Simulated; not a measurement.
# How long does r²SCAN take for C3H5Na?

C3H5Na (SMILES [Na][CH]1CC1) has 9 atoms, and is taken here as neutral and with spin multiplicity 1. A run at the r²SCAN-D4/def2-SVP level (82 basis functions) finished in 1.9 s, on 2 threads of an Arm Neoverse V1. Every run below took under ten seconds.

Neighbour distances: Na–C 2.28 Å, C–C 1.50 to 1.51 Å, C–H 1.08 to 1.10 Å. Single points, computed with an electronic-structure code. Each one ran with 2 threads of an Arm Neoverse V1.

| Method | Basis | Energy (hartree) | Wall time | Notes |
| --- | --- | --- | --- | --- |
| r²SCAN-D4 | def2-SVP (82 functions) | −279.29058 | 1.9 s | no search from other starts |
| HF | STO-3G (29 functions) | −274.88875 | 0.12 s |  |

No cost ratio is given, since the runs differ in settings.

The r²SCAN-D4/def2-SVP run was launched with `dft run input.yaml --threads 2 --pin off --max-ram 4350MiB --events-out events.jsonl --progress --plain --runs-dir runs`.

Each time is the wall time of a single run on a host shared with other jobs, which makes it rough. The times of the program are those of a development build of December 2026. Unless noted, its times include a search for a lower state from other starts. The results hold for the settings shown, and need not be converged.
